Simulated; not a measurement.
What HF and r²SCAN cost for BSi3H6Cl

BSi3H6Cl has 11 atoms, and is taken here as neutral and with spin multiplicity 1. A run at the r²SCAN-D4/def2-SVP level (116 basis functions) needed 2.5 s, on 2 threads of an Intel Xeon Platinum 8259CL (Cascade Lake). Every run below took under ten seconds.

Neighbour distances: Si–Cl 2.08 Å, B–Si 1.86 to 1.98 Å, Si–H 1.47 to 1.49 Å. Single points, run with an electronic-structure code. Each one ran with 2 threads of an Intel Xeon Platinum 8259CL (Cascade Lake).

Method     Basis                     Energy (hartree)  HOMO–LUMO gap (eV)  Wall time  Notes
r²SCAN-D4  def2-SVP (116 functions)  −1356.54453       2.10                2.5 s      no search from other starts
HF         STO-3G (47 functions)     −1339.18561       –                   0.36 s

No ratio is drawn from the two times, since the runs differ in settings.

The r²SCAN-D4/def2-SVP run was launched with:
    dft run input.yaml --threads 2 --pin off --max-ram 4350MiB --events-out events.jsonl --progress --plain --runs-dir runs

Times are wall-clock times, each measured once on a shared host, where other jobs can slow it. The times of the program are those of a development build of December 2026. Unless noted, its times include a search for a lower state from other starts. The results hold for the settings shown, and need not be converged.
